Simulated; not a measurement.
# The cost of calculations on B2H2Cl4

B2H2Cl4 (SMILES ClBCl.ClBCl) has 8 atoms, and is taken here as neutral and with spin multiplicity 1. A run at the r²SCAN-D4/def2-SVP level (110 basis functions) needed 2.1 s, on 2 threads of an Arm Neoverse V1. Every run below took under ten seconds.

Neighbour distances: B–Cl 1.69 to 1.71 Å, B–H 1.17 Å. No bond of normal length joins BHCl2 and BHCl2, which come within 3.10 Å. Single points, computed with an electronic-structure code. Each run used 2 threads of an Arm Neoverse V1.

| Method | Basis | Energy (hartree) | HOMO–LUMO gap (eV) | Wall time | Notes |
| --- | --- | --- | --- | --- | --- |
| r²SCAN-D4 | def2-SVP (110 functions) | −1891.08292 | 5.53 | 2.1 s | no search from other starts |
| HF | STO-3G (48 functions) | −1868.35556 | – | 0.22 s |  |

No ratio is drawn from the two times, since the runs differ in settings.

The r²SCAN-D4/def2-SVP run was launched with `dft run input.yaml --threads 2 --pin off --max-ram 5220MiB --events-out events.jsonl --progress --plain --runs-dir runs`.

Times are wall-clock times, each measured once on a host shared with other jobs, which makes it rough. The program was a development build of December 2026, and later builds may differ in speed. Unless noted, its times include a search for a lower state from other starts. Results belong to these settings; their convergence is not shown here.
